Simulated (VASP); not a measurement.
# Timings for CdCS3: RPBE and r²SCAN

The system is a periodic cell of composition CdCS3. A run at the r²SCAN level (10 atoms, 4×4×4 k mesh) finished in 18 min in VASP, with 1 MPI rank on an Intel Xeon.

Cell: 10 atoms, edges of 5.997, 5.997 and 7.153 Å, angles of 65.2°, 90° and 60°, 19.49 Å³ per atom. Single points with forces and stress, computed with VASP 6.6.1. Settings: plane waves to 520 eV with PAW (C, Cd, S); no spin polarisation.
- RPBE (5×5×5 mesh; symmetry off): 19 min with 1 MPI rank on an AMD EPYC (Zen 3); no gap, pressure −3.2 GPa, largest force 2.843 eV/Å
- r²SCAN (4×4×4 mesh): 18 min with 1 MPI rank on an Intel Xeon; no gap, pressure −7.1 GPa, largest force 2.979 eV/Å

No ratio is drawn from the two times, since the runs differ in hardware and settings. The forces show that the atoms are well away from equilibrium. The time of r²SCAN includes a first step with PBE, which took 3.8 min.

Each step of the r²SCAN run was launched with `mpirun -np 1 vasp_std > vasp.out`.

Each time is the wall time of a single run on a host shared with other jobs, which makes it rough. Results belong to these settings; their convergence is not shown here.
